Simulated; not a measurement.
# What HF and r²SCAN cost for AlSi2H2OCl

AlSi2H2OCl has 7 atoms, and is taken here as neutral and with spin multiplicity 1. A run at the r²SCAN-D4/def2-SVP level (96 basis functions) needed 7.2 s, on 1 thread of an AMD EPYC (Zen 3).

Neighbour distances include: Al–Cl 2.04 Å, Si–Si 2.31 Å, Al–Si 2.43 to 2.60 Å, Si–O 1.51 Å. Single points, computed with an electronic-structure code. Each run used 1 thread of an AMD EPYC (Zen 3).

| Method | Basis | Energy (hartree) | HOMO–LUMO gap (eV) | Wall time | Notes |
| --- | --- | --- | --- | --- | --- |
| r²SCAN-D4 | def2-SVP (96 functions) | −1357.46228 | 2.26 | 7.2 s | no search from other starts |
| HF | STO-3G (43 functions) | −1339.76949 | – | 0.98 s |  |

No cost ratio is given, since the runs differ in settings.

The r²SCAN-D4/def2-SVP run was launched with `dft run input.yaml --threads 1 --pin off --max-ram 2610MiB --events-out events.jsonl --progress --plain --runs-dir runs`.

Times are wall-clock times, each measured once on a shared host, where other jobs can slow it. The times of the program are those of a development build of December 2026. Unless noted, its times include a search for a lower state from other starts. The results hold for the settings shown, and need not be converged.
